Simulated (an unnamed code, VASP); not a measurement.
# In16O23: results and run times by method

The system is a supercell of composition In16O23 with a charge of +2 per cell. A run at the HSE06 level (39 atoms, 1×1×1 shifted k mesh) finished in 43 s in the unnamed code, on one NVIDIA H100 GPU and 4 threads of an AMD EPYC 7R13 (Zen 3).

Cell: 39 atoms, edges of 8.800 Å, angles of 109.5°, 13.45 Å³ per atom. Single point with forces, populations and analysis of states, computed with the unnamed code. Settings: plane waves to 420 eV with PAW; a 1×1×1 shifted k mesh; no spin polarisation; symmetry off. HSE06 took 43 s on one NVIDIA H100 GPU and 4 threads of an AMD EPYC 7R13 (Zen 3). Result: gap 4.20 eV, largest force 0.204 eV/Å.

The cell is the same as above. Single point with forces and stress, computed with VASP 6.6.1. Settings: plane waves to 520 eV with PAW (In_d, O); a 1×1×1 shifted k mesh; no spin polarisation; symmetry off; PBEsol. Result: largest force 0.036 eV/Å.

A busy host probably lengthened the run of PBEsol.

The HSE06 run was launched with `dft run in.yaml --threads 4 --pin off --max-ram 61750MiB --runs-dir r --events-out ev --progress --plain --backend cuda --devices 0, --max-vram 37GiB`.

Each time is the wall time of a single run on a shared host, where other jobs can slow it. Other jobs may have used the GPU too. The unnamed code was a development build of December 2026, and later builds may differ in speed. Gaps lie between the cell's highest filled and lowest empty level on the k mesh. The 1×1×1 mesh is coarse, and a denser one would cost more. Results belong to these settings; their convergence is not shown here.
